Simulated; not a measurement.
Timings for Cu3F4: PBE, RPA@PBE and more

Cu3F4 has 7 atoms, and is taken here as neutral and with spin multiplicity 2. A run at the RPA@PBE/def2-TZVP level (259 basis functions) finished in 35 s, on 4 threads of an Arm Neoverse V1, building on an earlier run.

Neighbour distances: Cu–Cu 2.49 to 2.52 Å, Cu–F 1.89 to 2.32 Å. Single points, computed with an electronic-structure code. Settings: unrestricted; no search from other starts.

Method      Basis                      Energy (hartree)  Correlation energy (hartree)  Wall time  Hardware                    Notes
PBE-D4      def2-TZVP (259 functions)  −5320.17928       –                             9.5 s      4 threads, Arm Neoverse V2  started from an earlier run
r²SCAN-D4   def2-TZVP (259 functions)  −5321.09144       –                             29 s       4 threads, Arm Neoverse V1  started from an earlier run
HF          6-31G (117 functions)      −5313.84851       –                             5.5 s      4 threads, Arm Neoverse V2
B3LYP-D4    6-31G (117 functions)      −5320.30715       –                             12 s       4 threads, Arm Neoverse V2
PBE0-D4     def2-TZVP (259 functions)  −5320.13738       –                             31 s       4 threads, Arm Neoverse V1  started from an earlier run
r²SCANh-D4  def2-TZVP (259 functions)  −5320.99156       –                             38 s       4 threads, Arm Neoverse V1  started from an earlier run
MP2         def2-TZVP (259 functions)  −5317.11506       −2.22943                      43 s       4 threads, Arm Neoverse V1  31 frozen orbitals; started from an earlier run
RPA@PBE     def2-TZVP (259 functions)  −5317.76545       −3.18721                      35 s       4 threads, Arm Neoverse V1  31 frozen orbitals; started from an earlier run

At the same numerical settings on the same kind of machine, B3LYP-D4/6-31G took about 2.1 times as long as HF/6-31G. No ratio to HF/6-31G is drawn for the other higher levels, since the runs differ in hardware and settings.

The RPA@PBE/def2-TZVP run was launched with:
    dft run in.yaml --threads 4 --pin off --events-out ev --progress --plain --max-ram 4787MiB

Times are wall-clock times, each measured once on a shared host, where other jobs can slow it. The times of the program are those of a development build of December 2026. Results belong to these settings; their convergence is not shown here.
